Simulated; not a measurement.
What HF and r²SCAN cost for C5H4BrNO

C5H4BrNO (SMILES N#CC1=COCC1Br) has 12 atoms, and is taken here as neutral and with spin multiplicity 1. A run at the r²SCAN-D4/def2-SVP level (150 basis functions) took 0.74 s, on 4 threads of an AMD EPYC 9R45 (Zen 5). Every run below took under ten seconds.

Neighbour distances include: C–Br 2.01 Å, C–O 1.34 to 1.43 Å, C–N 1.15 Å, C–C 1.35 to 1.53 Å. Single points, computed with an electronic-structure code. Each run used 4 threads of an AMD EPYC 9R45 (Zen 5).

Method     Basis                     Energy (hartree)  Wall time  Notes
r²SCAN-D4  def2-SVP (150 functions)  −2896.28789       0.74 s     no search from other starts
HF         STO-3G (57 functions)     −2861.57032       0.14 s

No cost ratio is given, since the runs differ in settings.

The r²SCAN-D4/def2-SVP run was launched with:
    dft run input.yaml --threads 4 --pin off --max-ram 7830MiB --events-out events.jsonl --progress --plain --runs-dir runs

Each time is the wall time of a single run on a shared host, where other jobs can slow it. The times of the program are those of a development build of December 2026. Unless noted, its times include a search for a lower state from other starts. The results hold for the settings shown, and need not be converged.
